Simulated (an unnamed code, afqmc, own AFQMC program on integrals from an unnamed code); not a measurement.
# TiHOClF: results and run times by method

TiHOClF has 5 atoms, and is taken here as neutral and with spin multiplicity 2.

Neighbour distances: Ti–Cl 2.22 Å, Ti–F 1.76 Å, Ti–O 1.76 Å, O–H 0.96 Å. Single points, run with the unnamed code. Settings: unrestricted.

| Method | Basis | Energy (hartree) | Correlation energy (hartree) | Wall time | Hardware | Notes |
| --- | --- | --- | --- | --- | --- | --- |
| PBE | def2-TZVP (150 functions) | −1485.04695 | – | 6.5 s | 2 threads, AMD EPYC 7R13 (Zen 3) |  |
| r²SCAN | def2-TZVP (150 functions) | −1485.49163 | – | 12 s | 2 threads, AMD EPYC 7R13 (Zen 3) |  |
| B3LYP | def2-TZVP (150 functions) | −1485.65628 | – | 8.5 s | 2 threads, AMD EPYC 7R13 (Zen 3) |  |
| PBE0 | def2-TZVP (150 functions) | −1485.09173 | – | 11 s | 2 threads, AMD EPYC 7R13 (Zen 3) |  |
| ωB97M-V | def2-TZVP (150 functions) | −1485.49255 | – | 39 s | 2 threads, AMD EPYC 7R13 (Zen 3) |  |
| B2PLYP | def2-TZVP (150 functions) | −1485.14170 | – | 13 s | 2 threads, AMD EPYC 7R13 (Zen 3) | 16 frozen orbitals |
| CCSD(T) | def2-TZVPP (182 functions) | −1483.95137 | −0.83530 | 29 s | 1 × NVIDIA H100 + 2 threads, AMD EPYC 7R13 (Zen 3) | 16 frozen orbitals |
| CCSD(T) | def2-QZVPP (307 functions) | −1484.05568 | −0.90302 | 43 s | 1 × NVIDIA H100 + 2 threads, AMD EPYC 7R13 (Zen 3) | 16 frozen orbitals |

No ratio to PBE/def2-TZVP is drawn for the higher levels, because of different hardware or settings or searches for a lower state.

The geometry is the same as above. Single point, run with afqmc (an in-house AFQMC program). Settings: def2-TZVP (150 functions); unrestricted; 25 correlated electrons; integrals made beforehand; AFQMC/CISD (phaseless, with the CISD trial state; statistical error 0.64 millihartree). Result: energy −1483.93478 hartree.

Neighbour distances at the start: Ti–Cl 2.34 Å, Ti–F 1.92 Å, Ti–O 1.96 Å, O–H 0.93 Å. Geometry optimisation, run with the unnamed code. Settings: def2-SVP (82 functions); unrestricted. PBE0 took 45 s on one NVIDIA H100 GPU and 2 threads of an AMD EPYC 7R13 (Zen 3). Result: energy −1484.60226 hartree, dipole 2.86 D.

The AFQMC/CISD/def2-TZVP run was launched with `afqmc ham --method phaseless --trial cisd --walkers 400 --populations 10 --least-time 60 --time-step 0.005 --steps-per-block 50 --equilibration-blocks 40 --max-blocks 4000 --target-error 0.0003 --factor-cut 1e-05 --start spin_pure --seed 8577 --release-times 0.24,0.48,0.8,1.2 --release-step 0.04 --release-every 5 --taylor-order 6`.

Each time is the wall time of a single run on a shared host, where other jobs can slow it. Other jobs may have used the GPU too. The unnamed code was a development build of December 2026, and later builds may differ in speed. Unless noted, its times include a search for a lower state from other starts. Results belong to these settings; their convergence is not shown here.
